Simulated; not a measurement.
# The cost of calculations on C2H9AlOS

C2H9AlOS has 14 atoms, and is taken here with a charge of −1 and with spin multiplicity 2. A run at the PBE0/def2-SVPD level (186 basis functions) finished in 9.3 s, on 2 threads of an Arm Neoverse V1.

Neighbour distances include: Al–S 2.66 Å, Al–O 1.74 Å, Al–C 1.96 Å, S–H 1.35 to 1.36 Å. Single point, run with an electronic-structure code. Settings: def2-SVPD (186 functions); unrestricted; no search from other starts. PBE0 took 9.3 s on 2 threads of an Arm Neoverse V1. Result: energy −796.79115 hartree.

Another geometry was used too. Neighbour distances include: Al–S 2.63 Å, Al–O 1.73 Å, Al–C 1.96 Å, S–H 1.34 Å. Single point with forces, run with an electronic-structure code. Settings: def2-mTZVP (133 functions); unrestricted. LDA took 6.0 s on 4 threads of an Arm Neoverse V2. Result: energy −793.80359 hartree.

The PBE0/def2-SVPD run was launched with `dft run input.yaml --threads 2 --pin off --max-ram 5220MiB --events-out events.jsonl --progress --plain --runs-dir runs`.

Each time is the wall time of a single run on a shared host, where other jobs can slow it. The program was a development build of December 2026, and later builds may differ in speed. Unless noted, its times include a search for a lower state from other starts. Results belong to these settings; their convergence is not shown here.
